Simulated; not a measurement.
# CH4FGeO: results and run times by method

CH4FGeO (SMILES C[OH+][Ge][F]) has 8 atoms, and is taken here with a charge of +1 and with spin multiplicity 1. A run at the CCSD(T)/def2-TZVP level (165 basis functions) took 78 s, on 2 threads of an Arm Neoverse V1. Every run below took under five minutes.

Neighbour distances include: Ge–F 1.73 Å, Ge–O 2.02 Å, C–O 1.47 Å, O–H 0.98 Å. Single points, run with an electronic-structure code. Each run used 2 threads of an Arm Neoverse V1.
- PBE0 (def2-TZVPD, 207 functions; also forces): 9.0 s; energy −2291.96234 hartree, HOMO–LUMO gap 6.98 eV
- CCSD(T) (def2-TZVP, 165 functions; 12 frozen orbitals): 78 s; energy −2290.67587 hartree, correlation energy −0.91916 hartree

No ratio is drawn from the two times, since the runs differ in settings.

Another geometry was used too. Neighbour distances include: Ge–F 1.74 Å, Ge–O 2.09 Å, C–O 1.46 Å, O–H 0.97 Å. Single point, run with an electronic-structure code. Settings: def2-SVP (94 functions); no search from other starts. r²SCAN-D4 took 2.6 s on 2 threads of an Arm Neoverse V1. Result: energy −2291.81128 hartree.

The CCSD(T)/def2-TZVP run was launched with `dft run input.yaml --threads 2 --pin off --max-ram 4350MiB --events-out events.jsonl --progress --plain --runs-dir runs`.

Times are wall-clock times, each measured once on a shared host, where other jobs can slow it. The program was a development build of December 2026, and later builds may differ in speed. Unless noted, its times include a search for a lower state from other starts. The results hold for the settings shown, and need not be converged.
